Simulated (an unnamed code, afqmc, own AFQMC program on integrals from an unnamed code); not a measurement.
# What PBE and CCSD(T) cost for Ge3SiH10

Ge3SiH10 has 14 atoms, and is taken here as neutral and with spin multiplicity 1. A run at the CCSD(T)/def2-QZVPP level (637 basis functions) took 45 s in the unnamed code, on one NVIDIA H100 GPU and 2 threads of an AMD EPYC 7R13 (Zen 3).

Neighbour distances: Ge–Ge 2.43 Å, Ge–Si 2.39 Å, Ge–H 1.54 Å, Si–H 1.49 to 1.50 Å. Single points, computed with the unnamed code.

| Method | Basis | Energy (hartree) | Correlation energy (hartree) | Wall time | Hardware | Notes |
| --- | --- | --- | --- | --- | --- | --- |
| PBE | def2-TZVP (241 functions) | −6525.40992 | – | 8.0 s | 2 threads, AMD EPYC 7R13 (Zen 3) | unrestricted |
| r²SCAN | def2-TZVP (241 functions) | −6526.47402 | – | 17 s | 2 threads, AMD EPYC 7R13 (Zen 3) | unrestricted |
| HF | def2-TZVP (241 functions) | −6520.87334 | – | 2.5 s | 1 × NVIDIA H100 + 2 threads, AMD EPYC 7R13 (Zen 3) | unrestricted |
| B3LYP | def2-TZVP (241 functions) | −6526.70305 | – | 16 s | 2 threads, AMD EPYC 7R13 (Zen 3) | unrestricted |
| PBE0 | def2-TZVP (241 functions) | −6525.61607 | – | 20 s | 2 threads, AMD EPYC 7R13 (Zen 3) | unrestricted |
| ωB97M-V | def2-TZVP (241 functions) | −6526.12204 | – | 39 s | 2 threads, AMD EPYC 7R13 (Zen 3) | unrestricted |
| B2PLYP | def2-TZVP (241 functions) | −6525.14136 | – | 17 s | 2 threads, AMD EPYC 7R13 (Zen 3) | 47 frozen orbitals; unrestricted |
| CCSD(T) | def2-TZVPP (326 functions) | −6521.47556 | −0.60064 | 3.3 s | 1 × NVIDIA H100 + 2 threads, AMD EPYC 7R13 (Zen 3) | 47 frozen orbitals |
| CCSD(T) | def2-QZVPP (637 functions) | −6521.63837 | −0.62853 | 45 s | 1 × NVIDIA H100 + 2 threads, AMD EPYC 7R13 (Zen 3) | 47 frozen orbitals |

No ratio to PBE/def2-TZVP is drawn for the higher levels, because of different hardware or settings or searches for a lower state.

The geometry is the same as above. Single point, computed with afqmc (an in-house AFQMC program). Settings: def2-TZVP (241 functions); 26 correlated electrons; integrals made beforehand; AFQMC/HF (phaseless, with the HF trial state; statistical error 1.47 millihartree). Result: energy −6521.45381 hartree.

Neighbour distances at the start: Ge–Ge 2.38 to 2.40 Å, Ge–Si 2.35 Å, Ge–H 1.50 to 1.52 Å, Si–H 1.46 Å. Geometry optimisation, computed with the unnamed code. Settings: def2-SVP (164 functions). PBE0 took 17 s on one NVIDIA H100 GPU and 2 threads of an AMD EPYC 7R13 (Zen 3). Result: energy −6524.72904 hartree, dipole 0.04 D.

The CCSD(T)/def2-QZVPP run was launched with `dft run in.yaml --threads 2 --pin off --events-out ev --progress --plain --max-ram 34560MiB --backend cuda --devices 0, --max-vram 37GiB`.

Times are wall-clock times, each measured once on a shared host, where other jobs can slow it. Other jobs may have used the GPU too. The unnamed code was a development build of December 2026, and later builds may differ in speed. Unless noted, its times include a search for a lower state from other starts. The results hold for the settings shown, and need not be converged.
